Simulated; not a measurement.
# How long does MP2 take for Au9?

Au9 has 9 atoms, and is taken here with a charge of −1 and with spin multiplicity 1. A run at the MP2/def2-SVPD level (315 basis functions) needed 25 s, on 4 threads of an Intel Xeon 6975P-C (Granite Rapids), building on an earlier run. Every run below took under a minute.

Neighbour distances: Au–Au 2.68 to 3.02 Å. Single points, computed with an electronic-structure code. Settings: no search from other starts; core potential; started from an earlier run. Hardware for each run: 4 threads of an Intel Xeon 6975P-C (Granite Rapids).
- PBE-D4 (def2-SVP, 288 functions; also forces): 8.0 s; energy −1222.40155 hartree, HOMO–LUMO gap 0.83 eV
- r²SCAN-D4 (def2-SVP, 288 functions): 16 s; energy −1222.53126 hartree, HOMO–LUMO gap 0.95 eV
- PBE0-D4 (def2-SVP, 288 functions): 19 s; energy −1221.94167 hartree, HOMO–LUMO gap 1.87 eV
- r²SCAN0-D4 (def2-SVP, 288 functions): 27 s; energy −1221.94905 hartree, HOMO–LUMO gap 1.98 eV
- PBE-QIDH (def2-SVP, 288 functions; no frozen orbitals): 29 s; energy −1220.02954 hartree
- MP2 (def2-SVPD, 315 functions; no frozen orbitals): 25 s; energy −1216.97301 hartree, correlation energy −3.66976 hartree

No ratio to PBE-D4/def2-SVP is drawn for the higher levels, since the runs differ in settings.

The MP2/def2-SVPD run was launched with `dft run in.yaml --threads 4 --pin off --events-out ev --progress --plain --max-ram 4787MiB`.

Times are wall-clock times, each measured once on a host shared with other jobs, which makes it rough. The program was a development build of December 2026, and later builds may differ in speed. Results belong to these settings; their convergence is not shown here.
